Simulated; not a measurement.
# LiGeO3: results and run times by method

LiGeO3 has 5 atoms, and is taken here with a charge of −1 and with spin multiplicity 1. A run at the CCSD(T)/def2-SVPD level (119 basis functions) needed 23 s, on 2 threads of an Arm Neoverse V2. Every run below took under a minute.

Neighbour distances: Ge–O 1.68 to 1.75 Å, Li–Ge 2.35 Å, Li–O 1.82 Å. Single points, run with an electronic-structure code. Hardware for each run: 2 threads of an Arm Neoverse V2.

| Method | Basis | Energy (hartree) | Correlation energy (hartree) | HOMO–LUMO gap (eV) | Wall time | Notes |
| --- | --- | --- | --- | --- | --- | --- |
| PBE0 | def2-TZVPD (191 functions) | −2309.92058 | – | 4.48 | 6.0 s | also forces |
| MP2 | def2-TZVPPD (196 functions) | −2308.64391 | −1.04259 | – | 4.2 s | 12 frozen orbitals |
| CCSD(T) | def2-SVPD (119 functions) | −2307.94080 | −0.87673 | – | 23 s | 12 frozen orbitals |

No ratio to PBE0/def2-TZVPD is drawn for MP2/def2-TZVPPD or CCSD(T)/def2-SVPD, since the runs differ in settings.

Another geometry was used too. Neighbour distances: Ge–O 1.61 to 1.70 Å, Li–Ge 2.38 Å, Li–O 1.83 Å. Single point, computed with an electronic-structure code. Settings: def2-SVPD (119 functions); no search from other starts. r²SCAN-D4 took 2.5 s on 2 threads of an Arm Neoverse V2. Result: energy −2309.79548 hartree.

The CCSD(T)/def2-SVPD run was launched with `dft run input.yaml --threads 2 --pin off --max-ram 4350MiB --events-out events.jsonl --progress --plain --runs-dir runs`.

Times are wall-clock times, each measured once on a host shared with other jobs, which makes it rough. The program was a development build of December 2026, and later builds may differ in speed. Unless noted, its times include a search for a lower state from other starts. Results belong to these settings; their convergence is not shown here.
